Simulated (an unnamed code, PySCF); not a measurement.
# C3H8OSi2 at 4 levels of theory: results, times and hardware

C3H8OSi2 (SMILES [SiH3]C1C=CO[SiH2]1) has 14 atoms, and is taken here as neutral and with spin multiplicity 1. A run at the CCSD(T)/def2-SVP level (132 basis functions) finished in 15 s in the unnamed code, on 4 threads of an Arm Neoverse V1.

Neighbour distances include: Si–O 1.71 Å, Si–C 1.90 to 1.91 Å, C–O 1.37 Å, C–C 1.34 to 1.52 Å. Single points, run with the unnamed code. Each one ran with 4 threads of an Arm Neoverse V1.

| Method | Basis | Energy (hartree) | Correlation energy (hartree) | Wall time | Notes |
| --- | --- | --- | --- | --- | --- |
| MP2 | def2-TZVPP (320 functions) | −772.06824 | −0.96549 | 8.1 s | 14 frozen orbitals |
| CCSD(T) | def2-SVP (132 functions) | −771.54248 | −0.87059 | 15 s | 14 frozen orbitals |

No cost ratio is given, since the runs differ in settings.

Another geometry was used too. Neighbour distances include: Si–O 1.65 Å, Si–C 1.91 Å, C–O 1.37 Å, C–C 1.32 to 1.50 Å. NMR calculation with field gradients, computed with PySCF 2.14.0 (with in-house routines). Settings: pcSseg-1 (156 functions); density fitting; PBE0. Result: mean C shielding 95.0 ppm, mean H shielding 27.22 ppm, HOMO–LUMO gap 6.74 eV.

Neighbour distances include: Si–O 1.65 Å, Si–C 1.91 Å, C–O 1.37 Å, C–C 1.32 to 1.50 Å. Single point, run with the unnamed code. Settings: def2-SVP (132 functions); no search from other starts. r²SCAN-D4 took 2.0 s on 4 threads of an Arm Neoverse V1. Result: energy −772.85445 hartree.

The CCSD(T)/def2-SVP run was launched with `dft run input.yaml --threads 4 --pin off --max-ram 7830MiB --events-out events.jsonl --progress --plain --runs-dir runs`.

Each time is the wall time of a single run on a host shared with other jobs, which makes it rough. The unnamed code was a development build of December 2026, and later builds may differ in speed. Unless noted, its times include a search for a lower state from other starts. The results hold for the settings shown, and need not be converged.
